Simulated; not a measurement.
# What PBE and CCSD(T) cost for CH6F2N2Si

CH6F2N2Si (SMILES NC(F)(F)N[SiH3]) has 12 atoms, and is taken here as neutral and with spin multiplicity 1. A run at the CCSD(T)/def2-TZVPP level (281 basis functions) took 7.5 min, on 4 threads of an Intel Xeon at 2.5 GHz. Every run below took under ten minutes.

Neighbour distances include: Si–N 1.74 Å, C–F 1.37 to 1.38 Å, C–N 1.39 to 1.41 Å, Si–H 1.48 to 1.49 Å. Single points, computed with an electronic-structure code. Hardware for each run: 4 threads of an Intel Xeon at 2.5 GHz.

| Method | Basis | Energy (hartree) | Correlation energy (hartree) | HOMO–LUMO gap (eV) | Dipole (D) | Wall time | Notes |
| --- | --- | --- | --- | --- | --- | --- | --- |
| PBE-D4 | def2-TZVPP (281 functions) | −640.08380 | – | 6.05 | 1.31 | 7.5 s | also forces |
| r²SCAN-D4 | def2-TZVPP (281 functions) | −640.41197 | – | 6.89 | 1.35 | 12 s | also forces |
| PBE0-D4 | def2-TZVPP (281 functions) | −640.12251 | – | 8.34 | – | 9.6 s |  |
| ωB97M-V | def2-TZVPP (281 functions) | −640.47364 | – | 12.22 | 1.36 | 24 s | also forces |
| ωB97X-V | def2-TZVPP (281 functions) | −640.44547 | – | 12.73 | – | 17 s |  |
| B2PLYP | def2-TZVPP (281 functions) | −640.25208 | – | – | – | 16 s | 10 frozen orbitals |
| MP2 | def2-QZVPP (535 functions) | −639.60638 | −1.30608 | – | – | 61 s | 10 frozen orbitals |
| CCSD(T) | def2-TZVPP (281 functions) | −639.56112 | −1.28545 | – | – | 7.5 min | 10 frozen orbitals |

At the same numerical settings on the same kind of machine, r²SCAN-D4/def2-TZVPP took about 1.5 times as long as PBE-D4/def2-TZVPP, and ωB97M-V/def2-TZVPP about 3.2 times. No ratio to PBE-D4/def2-TZVPP is drawn for the other higher levels, since the runs differ in settings.

The CCSD(T)/def2-TZVPP run was launched with `dft run in.yaml --threads 4 --pin off --events-out ev --progress --plain --max-ram 10444MiB`.

Each time is the wall time of a single run on a host shared with other jobs, which makes it rough. The times of the program are those of a development build of December 2026. Unless noted, its times include a search for a lower state from other starts. Results belong to these settings; their convergence is not shown here.
